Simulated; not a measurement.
# The cost of calculations on CH3S2Si

CH3S2Si has 7 atoms, and is taken here with a charge of +1 and with spin multiplicity 1. A geometry optimisation at the PBE0-D4/def2-TZVP level (160 basis functions) needed 2.1 min, on 2 threads of an Arm Neoverse V1. Every run below took under five minutes.

Neighbour distances at the start include: S–S 1.94 Å, Si–S 2.38 Å, Si–C 1.68 Å, S–H 1.41 Å. Geometry optimisation, computed with an electronic-structure code. Settings: def2-TZVP (160 functions). PBE0-D4 took 2.1 min on 2 threads of an Arm Neoverse V1. Result: energy −1125.03394 hartree.

Neighbour distances at the start include: S–S 2.10 Å, Si–S 2.02 Å, Si–C 1.86 Å, S–H 1.38 Å. Geometry optimisation, computed with an electronic-structure code. Settings: def2-SVP (83 functions). PBE-D4 took 39 s on 2 threads of an Arm Neoverse V1. Result: energy −1124.52904 hartree.

The PBE0-D4/def2-TZVP run was launched with `dft run in.yaml --threads 2 --pin off --events-out ev --progress --plain --max-ram 4352MiB`.

Times are wall-clock times, each measured once on a host shared with other jobs, which makes it rough. The times of the program are those of a development build of December 2026. Unless noted, its times include a search for a lower state from other starts. The results hold for the settings shown, and need not be converged.
